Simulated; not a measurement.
# TiAu3 at 3 levels of theory: results, times and hardware

The system is a crystal of composition TiAu3. A run at the r²SCAN level (4 atoms, 9×9×9 k mesh) took 99 s, on 2 threads of an Arm Neoverse V2. Every run below took under five minutes.

Cell: 4 atoms, space group I4/mmm, edges of 4.870 Å, angles of 128.9°, 128.9° and 75.2°, 17.03 Å³ per atom. Single points with forces, stress and bands on a path, computed with an electronic-structure code. Settings: all-electron LAPW; a 9×9×9 k mesh; no spin polarisation. Each one ran with 2 threads of an Arm Neoverse V2.

| Method | Gap (eV) | Pressure (GPa) | Wall time |
| --- | --- | --- | --- |
| LDA | none | −9.1 | 89 s |
| PBEsol | none | −4.7 | 88 s |
| r²SCAN | none | −0.8 | 99 s |

At the same numerical settings on the same kind of machine, r²SCAN took about 1.1 times as long as LDA.

The r²SCAN run was launched with `dft run input.yaml --threads 2 --pin off --max-ram 8192MiB --backend cpu --events-out ev --progress --plain --runs-dir out`.

Times are wall-clock times, each measured once on a shared host, where other jobs can slow it. The program was a development build of December 2026, and later builds may differ in speed. Results belong to these settings; their convergence is not shown here.
